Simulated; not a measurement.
# How long does r²SCAN take for Ba3SrTi4O12?

The system is a crystal of composition Ba3SrTi4O12. A relaxation of cell and atoms at the r²SCAN level (20 atoms, 6×4×4 k mesh) took 4.2 min, on 4 threads of an Intel Xeon at 2.7 GHz. Every run below took under five minutes.

Starting cell: 20 atoms, space group Cmmm, edges of 5.634, 6.900 and 6.900 Å, angles of 109.5°, 90° and 90°, 12.65 Å³ per atom. Relaxations of cell and atoms, computed with an electronic-structure code. Further output: fields on a grid. Settings: a 6×4×4 k mesh; no spin polarisation. Each run used 4 threads of an Intel Xeon at 2.7 GHz.
- PBEsol (plane waves to 420 eV with PAW): 3.0 min; relaxed volume 12.33 Å³/atom, gap 1.82 eV
- r²SCAN (plane waves to 500 eV with PAW): 4.2 min; relaxed volume 12.54 Å³/atom, gap 2.19 eV

No cost ratio is given, since the runs differ in settings.

The r²SCAN run was launched with `dft run input.yaml --threads 4 --pin off --max-ram 10240MiB --backend cpu --events-out ev --progress --plain --runs-dir out`.

Each time is the wall time of a single run on a host shared with other jobs, which makes it rough. The times of the program are those of a development build of December 2026. Gaps are read on the k mesh, which can miss the band edges. The results hold for the settings shown, and need not be converged.
